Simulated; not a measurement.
AuAg2 at 2 levels of theory: results, times and hardware

The system is a crystal of composition AuAg2. A relaxation of cell and atoms at the r²SCAN level (6 atoms, 4×4×4 k mesh) took 94 s, on 1 thread of an Arm Neoverse V2.

Starting cell: 6 atoms, space group I4/mcm, edges of 5.929 Å, angles of 103.2°, 103.2° and 122.9°, 25.63 Å³ per atom. Relaxation of cell and atoms, computed with an electronic-structure code. Settings: plane waves to 500 eV with PAW; a 4×4×4 k mesh; no spin polarisation. r²SCAN took 94 s on 1 thread of an Arm Neoverse V2. Result: relaxed volume 19.00 Å³/atom, no gap.

Starting cell: 6 atoms, space group I4/mcm, edges of 5.268 Å, angles of 104.5°, 104.5° and 120°, 18.28 Å³ per atom. Relaxation of cell and atoms, run with an electronic-structure code. Settings: plane waves to 420 eV with PAW; a 10×10×10 k mesh; no spin polarisation. PBEsol took 3.0 min on 1 thread of an Arm Neoverse V2. Result: relaxed volume 18.27 Å³/atom, no gap.

The r²SCAN run was launched with:
    dft run input.yaml --threads 1 --pin off --max-ram 2560MiB --backend cpu --events-out ev --progress --plain --runs-dir out

Each time is the wall time of a single run on a shared host, where other jobs can slow it. The program was a development build of December 2026, and later builds may differ in speed. Results belong to these settings; their convergence is not shown here.
